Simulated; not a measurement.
C6H3ClSe at 3 levels of theory: results, times and hardware

C6H3ClSe (SMILES C#Cc1ccc(Cl)[se]1) has 11 atoms, and is taken here as neutral and with spin multiplicity 1. A run at the CCSD(T)/def2-SVP level (149 basis functions) finished in 2.1 min, on 2 threads of an Intel Xeon at 2.5 GHz (Skylake/Cascade Lake). Every run below took under five minutes.

Neighbour distances: C–Se 1.88 to 1.90 Å, C–Cl 1.72 Å, C–C 1.23 to 1.42 Å, C–H 1.08 to 1.10 Å. Single points, computed with an electronic-structure code. Each one ran with 2 threads of an Intel Xeon at 2.5 GHz (Skylake/Cascade Lake).

Method   Basis                       Energy (hartree)  Correlation energy (hartree)  Wall time  Notes
MP2      def2-TZVPP (318 functions)  −3089.68000       −1.39531                      53 s       20 frozen orbitals
CCSD(T)  def2-SVP (149 functions)    −3088.79754       −1.22424                      2.1 min    20 frozen orbitals

No ratio is drawn from the two times, since the runs differ in settings.

Another geometry was used too. Neighbour distances: C–Se 1.87 to 1.89 Å, C–Cl 1.71 Å, C–C 1.20 to 1.41 Å, C–H 1.05 to 1.08 Å. Single point, run with an electronic-structure code. Settings: def2-SVP (149 functions); no search from other starts. r²SCAN-D4 took 6.3 s on 2 threads of an Intel Xeon at 2.5 GHz (Skylake/Cascade Lake). Result: energy −3091.33303 hartree, HOMO–LUMO gap 3.51 eV.

The CCSD(T)/def2-SVP run was launched with:
    dft run input.yaml --threads 2 --pin off --max-ram 5220MiB --events-out events.jsonl --progress --plain --runs-dir runs

Each time is the wall time of a single run on a host shared with other jobs, which makes it rough. The program was a development build of December 2026, and later builds may differ in speed. Unless noted, its times include a search for a lower state from other starts. Results belong to these settings; their convergence is not shown here.
